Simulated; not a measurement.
# How long does r²SCAN take for La5In3Br?

The system is a crystal of composition La5In3Br. A relaxation of cell and atoms at the r²SCAN level (18 atoms, 4×4×5 k mesh) took 3.8 min, on 6 threads of an Intel Xeon Platinum 8259CL (Cascade Lake).

Starting cell: 18 atoms, space group P6_3/mcm, edges of 9.828, 9.828 and 6.829 Å, angles of 90°, 90° and 120°, 31.74 Å³ per atom. Relaxation of cell and atoms, run with an electronic-structure code. Settings: plane waves to 500 eV with PAW (an earlier set); a 4×4×5 k mesh; no spin polarisation. r²SCAN took 3.8 min on 6 threads of an Intel Xeon Platinum 8259CL (Cascade Lake). Result: relaxed volume 32.32 Å³/atom, no gap.

Starting cell: 18 atoms, space group P6_3/mcm, edges of 9.812, 9.812 and 6.946 Å, angles of 90°, 90° and 120°, 32.17 Å³ per atom. Relaxation of cell and atoms, computed with an electronic-structure code. Settings: plane waves to 420 eV with PAW; a 6×6×6 k mesh; no spin polarisation. PBE took 11 min on 1 thread of an Arm Neoverse V1. Result: relaxed volume 32.19 Å³/atom, no gap.

The r²SCAN run was launched with `dft run input.yaml --threads 6 --pin off --max-ram 14336MiB --backend cpu --events-out ev --progress --plain --runs-dir out`.

Times are wall-clock times, each measured once on a shared host, where other jobs can slow it. The times of the program are those of a development build of December 2026. Results belong to these settings; their convergence is not shown here.
